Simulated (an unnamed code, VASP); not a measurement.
# CaSnF4: PBEsol and r²SCAN

The system is a crystal of composition CaSnF4. A relaxation of cell and atoms at the r²SCAN+rVV10 level (6 atoms, 4×4×6 k mesh) needed 1.8 min in the unnamed code, on 2 threads of an Intel Xeon at 2.5 GHz (Skylake/Cascade Lake).

Starting cell: 6 atoms, space group Cmmm, edges of 5.340, 5.340 and 3.649 Å, angles of 90°, 90° and 90.7°, 17.34 Å³ per atom. Relaxation of cell and atoms, run with the unnamed code. Settings: plane waves to 500 eV with PAW; a 4×4×6 k mesh; no spin polarisation. r²SCAN+rVV10 took 1.8 min on 2 threads of an Intel Xeon at 2.5 GHz (Skylake/Cascade Lake). Result: relaxed volume 17.26 Å³/atom, gap 3.26 eV.

The cell is the same as at the start above. Single point with forces, stress and fields on a grid, computed with VASP 6.6.1. Settings: plane waves to 600 eV with PAW (Ca_sv, F, Sn_d); a 4×4×6 k mesh; no spin polarisation; PBEsol with 1 MPI rank on an AMD EPYC (Zen 5). Result: gap 3.07 eV, pressure 0.0 GPa, largest force 0.030 eV/Å.

The r²SCAN+rVV10 run was launched with `dft run input.yaml --threads 2 --pin off --max-ram 2211MiB --backend cpu --events-out ev --progress --plain --runs-dir out`.

Each time is the wall time of a single run on a shared host, where other jobs can slow it. The unnamed code was a development build of December 2026, and later builds may differ in speed. Gaps are read on the k mesh, which can miss the band edges. The results hold for the settings shown, and need not be converged.
